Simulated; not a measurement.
# How long does HSE06 take for ZrSi23O48?

The system is a supercell of composition ZrSi23O48 with a charge of −1 per cell. A relaxation of the atoms at the HSE06 level (72 atoms, 1×1×1 shifted k mesh) needed 1.7 min, on one NVIDIA GB300 GPU and 8 threads of an Arm Neoverse V2. Every run below took under five minutes.

Starting cell: 72 atoms, edges of 9.902, 9.902 and 10.886 Å, angles of 90°, 90° and 120°, 12.84 Å³ per atom. Relaxation of the atoms, run with an electronic-structure code. Further output: populations and analysis of states. Settings: plane waves to 420 eV with PAW; a 1×1×1 shifted k mesh; spin-polarised; symmetry off. HSE06 took 1.7 min on one NVIDIA GB300 GPU and 8 threads of an Arm Neoverse V2. Result: gap 2.25 eV, net moment 1.00 μB.

Starting cell: 72 atoms, edges of 9.902, 9.902 and 10.886 Å, angles of 90°, 90° and 120°, 12.84 Å³ per atom. Its atoms' positions may differ from those above. Relaxation of the atoms, run with an electronic-structure code. Further output: populations. Settings: plane waves to 420 eV with PAW; a 1×1×1 shifted k mesh; spin-polarised; symmetry off. PBEsol took 25 s on one NVIDIA GB300 GPU and 8 threads of an Arm Neoverse V2. Result: gap 0.94 eV, net moment 1.00 μB.

The HSE06 run was launched with `dft run in.yaml --threads 8 --pin off --max-ram 118750MiB --runs-dir r --events-out ev --progress --plain --backend cuda --devices 0,`.

Each time is the wall time of a single run on a host shared with other jobs, which makes it rough. Other jobs may have used the GPU too. The times of the program are those of a development build of December 2026. With spin, its times can include a search for a lower state. Gaps lie between the cell's highest filled and lowest empty level on the k mesh. The 1×1×1 mesh is coarse, and a denser one would cost more. The results hold for the settings shown, and need not be converged.
